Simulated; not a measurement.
BSiPH2F2 at 3 levels of theory: results, times and hardware

BSiPH2F2 (SMILES FB(F)P=[SiH2]) has 7 atoms, and is taken here as neutral and with spin multiplicity 1. A run at the CCSD(T)/def2-SVP level (88 basis functions) needed 9.6 s, on 1 thread of an AMD EPYC 7R43 (Zen 3). Every run below took under a minute.

Neighbour distances: Si–P 2.08 Å, B–P 1.93 Å, B–F 1.32 to 1.33 Å, Si–H 1.49 Å. Single points, computed with an electronic-structure code. Hardware for each run: 1 thread of an AMD EPYC 7R43 (Zen 3).

Method   Basis                       Energy (hartree)  Correlation energy (hartree)  Wall time  Notes
MP2      def2-TZVPP (205 functions)  −855.46400        −0.84809                      10 s       13 frozen orbitals
CCSD(T)  def2-SVP (88 functions)     −854.82271        −0.70763                      9.6 s      13 frozen orbitals

No cost ratio is given, since the runs differ in settings.

Another geometry was used too. Neighbour distances: Si–P 2.10 Å, B–P 1.86 Å, B–F 1.33 to 1.34 Å, Si–H 1.46 to 1.47 Å. Single point, computed with an electronic-structure code. Settings: def2-SVP (88 functions); no search from other starts. r²SCAN-D4 took 1.8 s on 1 thread of an AMD EPYC 7R43 (Zen 3). Result: energy −856.15500 hartree, HOMO–LUMO gap 3.14 eV.

The CCSD(T)/def2-SVP run was launched with:
    dft run input.yaml --threads 1 --pin off --max-ram 2610MiB --events-out events.jsonl --progress --plain --runs-dir runs

Times are wall-clock times, each measured once on a host shared with other jobs, which makes it rough. The times of the program are those of a development build of December 2026. Unless noted, its times include a search for a lower state from other starts. Results belong to these settings; their convergence is not shown here.
